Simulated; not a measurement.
# How long does B2PLYP take for Hf2?

Hf2 has 2 atoms, and is taken here with a charge of +1 and with spin multiplicity 6, which need not be its ground state. A run at the B2PLYP/def2-QZVPP level (162 basis functions) took 9.5 s, on one NVIDIA H100 GPU and 2 threads of an AMD EPYC 7R13 (Zen 3). Every run below took under a minute.

Neighbour distances: Hf–Hf 2.71 Å. Single points, computed with an electronic-structure code. Settings: def2-QZVPP (162 functions); unrestricted; core potential.

| Method | Energy (hartree) | Wall time | Hardware | Notes |
| --- | --- | --- | --- | --- |
| BLYP | −95.55395 | 8.0 s | 1 × NVIDIA H100 + 2 threads, AMD EPYC 7R13 (Zen 3) |  |
| PBE | −95.63090 | 13 s | 1 × NVIDIA H100 + 2 threads, AMD EPYC 7R13 (Zen 3) |  |
| B97M-V | −95.58938 | 25 s | 1 × NVIDIA H100 + 2 threads, AMD EPYC 7R13 (Zen 3) |  |
| r²SCAN | −95.61434 | 20 s | 1 × NVIDIA H100 + 2 threads, AMD EPYC 7R13 (Zen 3) |  |
| HF | −94.57143 | 51 s | 1 thread, AMD EPYC 7R13 (Zen 3) |  |
| B3LYP | −95.60684 | 7.0 s | 1 × NVIDIA H100 + 2 threads, AMD EPYC 7R13 (Zen 3) |  |
| PBE0 | −95.54915 | 4.6 s | 1 × NVIDIA H100 + 2 threads, AMD EPYC 7R13 (Zen 3) |  |
| ωB97M-V | −95.39906 | 14 s | 1 × NVIDIA H100 + 2 threads, AMD EPYC 7R13 (Zen 3) |  |
| B2PLYP | −95.22927 | 9.5 s | 1 × NVIDIA H100 + 2 threads, AMD EPYC 7R13 (Zen 3) | 8 frozen orbitals |

No ratio to PBE is drawn for the higher levels, because of searches for a lower state. ⟨S²⟩ of the unrestricted determinant reaches 9.17, against 8.75 for a pure spin state.

The B2PLYP run was launched with `dft run in.yaml --threads 2 --pin off --events-out ev --progress --plain --max-ram 24576MiB --backend cuda --devices 0, --max-vram 18GiB`.

Times are wall-clock times, each measured once on a shared host, where other jobs can slow it. Other jobs may have used the GPU too. The program was a development build of December 2026, and later builds may differ in speed. Unless noted, its times include a search for a lower state from other starts. The results hold for the settings shown, and need not be converged.
